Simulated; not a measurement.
# C2FNa: results and run times by method

C2FNa has 4 atoms, and is taken here as neutral and with spin multiplicity 1. A run at the CCSD(T)/def2-TZVPP level (125 basis functions) needed 6.5 s, on 2 threads of an Arm Neoverse V1. Every run below took under ten seconds.

Neighbour distances: Na–C 2.20 Å, C–F 1.29 Å, C–C 1.22 Å. Single points, computed with an electronic-structure code. Settings: def2-TZVPP (125 functions). Each one ran with 2 threads of an Arm Neoverse V1.

| Method | Energy (hartree) | Correlation energy (hartree) | HOMO–LUMO gap (eV) | Wall time | Notes |
| --- | --- | --- | --- | --- | --- |
| PBE-D4 | −338.01515 | – | – | 1.1 s |  |
| r²SCAN-D4 | −338.20032 | – | – | 2.5 s |  |
| B3LYP-D4 | −338.33604 | – | – | 1.5 s |  |
| PBE0-D4 | −338.02617 | – | 4.32 | 1.4 s |  |
| ωB97M-V | −338.25854 | – | – | 5.5 s |  |
| CCSD(T) | −337.75080 | −0.75302 | – | 6.5 s | 4 frozen orbitals |

On like hardware and at like settings, r²SCAN-D4 took about 2.4 times as long as PBE-D4, ωB97M-V about 5.2 times and CCSD(T) about 6.2 times.

The CCSD(T) run was launched with `dft run in.yaml --threads 2 --pin off --events-out ev --progress --plain --max-ram 4352MiB`.

Times are wall-clock times, each measured once on a shared host, where other jobs can slow it. The program was a development build of December 2026, and later builds may differ in speed. Unless noted, its times include a search for a lower state from other starts. The results hold for the settings shown, and need not be converged.
